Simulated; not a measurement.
# La2RhP3: results and run times by method

The system is a crystal of composition La2RhP3. A relaxation of cell and atoms at the r²SCAN+rVV10 level (6 atoms, 6×6×4 k mesh) needed 84 s, on 2 threads of an Arm Neoverse V2.

Starting cell: 6 atoms, space group P-6m2, edges of 4.110, 4.110 and 8.107 Å, angles of 90°, 90° and 120°, 19.76 Å³ per atom. Relaxation of cell and atoms, run with an electronic-structure code. Further output: fields on a grid. Settings: plane waves to 500 eV with PAW; a 6×6×4 k mesh; no spin polarisation. r²SCAN+rVV10 took 84 s on 2 threads of an Arm Neoverse V2. Result: relaxed volume 20.28 Å³/atom, no gap.

Starting cell: 6 atoms, space group P-6m2, edges of 4.323, 4.323 and 9.104 Å, angles of 90°, 90° and 120°, 24.56 Å³ per atom. Relaxation of cell and atoms, computed with an electronic-structure code. Further output: fields on a grid. Settings: plane waves to 420 eV with PAW; a 6×6×2 k mesh; no spin polarisation. PBEsol took 24 s on 2 threads of an Arm Neoverse V2. Result: relaxed volume 19.76 Å³/atom, no gap.

The r²SCAN+rVV10 run was launched with `dft run input.yaml --threads 2 --pin off --max-ram 2211MiB --backend cpu --events-out ev --progress --plain --runs-dir out`.

Each time is the wall time of a single run on a shared host, where other jobs can slow it. The times of the program are those of a development build of December 2026. Results belong to these settings; their convergence is not shown here.
